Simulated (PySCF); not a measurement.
# How long does PBE0 take for C7H5FN2?

C7H5FN2 (SMILES N#Cc1c(N)cccc1F) has 15 atoms, and is taken here as neutral and with spin multiplicity 1. An NMR calculation at the PBE0/cc-pVDZ level (165 basis functions) took 63 s in PySCF, on 1 thread of an Intel Xeon at 2.5 GHz. Every run below took under five minutes.

Neighbour distances include: C–F 1.34 Å, C–N 1.15 to 1.36 Å, C–C 1.38 to 1.41 Å, N–H 1.00 to 1.01 Å. NMR calculations, computed with PySCF 2.14.0 (with in-house routines). Settings: density fitting. Each one ran with 1 thread of an Intel Xeon at 2.5 GHz.

| Method | Basis | Mean C shielding (ppm) | Mean H shielding (ppm) | HOMO–LUMO gap (eV) | Wall time |
| --- | --- | --- | --- | --- | --- |
| BP86 | pcSseg-1 (195 functions) | 56.3 | 25.95 | 3.44 | 2.3 min |
| PBE0 | cc-pVDZ (165 functions) | 76.7 | 26.18 | 5.29 | 63 s |

No cost ratio is given, since the runs differ in settings.

Times are wall-clock times, each measured once on a shared host, where other jobs can slow it. Results belong to these settings; their convergence is not shown here.
